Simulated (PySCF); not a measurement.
# Timings for CHBClFO: TPSS, CCSD(T) and more

CHBClFO (SMILES FC1OB1Cl) has 6 atoms, and is taken here as neutral and with spin multiplicity 1. A run at the CCSD(T)/6-31G* level (76 basis functions) finished in 38 s in PySCF, on 1 thread of an Intel Xeon at 2.5 GHz (Skylake/Cascade Lake). Every run below took under ten minutes.

Neighbour distances include: B–Cl 1.71 Å, C–F 1.35 Å, C–O 1.47 Å, B–O 1.33 Å. Single points, computed with PySCF 2.14.0.
- TPSS (pcseg-2, 168 functions; also forces): 5.6 min on 1 thread of an Intel Xeon at 2.5 GHz (Skylake/Cascade Lake); energy −699.02320 hartree, HOMO–LUMO gap 5.40 eV, dipole 1.47 D
- HF (def2-SVP, 79 functions; also forces): 12 s on 1 thread of an Intel Xeon at 2.5 GHz (Skylake/Cascade Lake); energy −696.62813 hartree, HOMO–LUMO gap 15.35 eV, dipole 2.00 D
- B3LYP (6-31G*, 81 functions; Cartesian functions; also forces): 49 s on 1 thread of an Intel Xeon at 2.5 GHz (Skylake/Cascade Lake); energy −698.84352 hartree, HOMO–LUMO gap 7.28 eV, dipole 1.38 D
- PBE0 (def2-SVP, 79 functions; also forces): 54 s on 1 thread of an Intel Xeon at 2.5 GHz (Skylake/Cascade Lake); energy −698.12663 hartree, HOMO–LUMO gap 7.79 eV, dipole 1.51 D
- G₀W₀@PBE (pc-2, 168 functions): 78 s on 1 thread of an Arm Neoverse V1; HOMO–LUMO gap 11.66 eV
- CCSD(T) (6-31G*, 76 functions; 9 frozen orbitals): 38 s on 1 thread of an Intel Xeon at 2.5 GHz (Skylake/Cascade Lake); energy −697.65537 hartree, correlation energy −0.71886 hartree

No ratio to TPSS/pcseg-2 is drawn for the higher levels, since the runs differ in hardware or settings. The GW gap is that between quasiparticle levels.

The CCSD(T)/6-31G* run was launched with `OMP_NUM_THREADS=1 python calc.py`.

Each time is the wall time of a single run on a host shared with other jobs, which makes it rough. The results hold for the settings shown, and need not be converged.
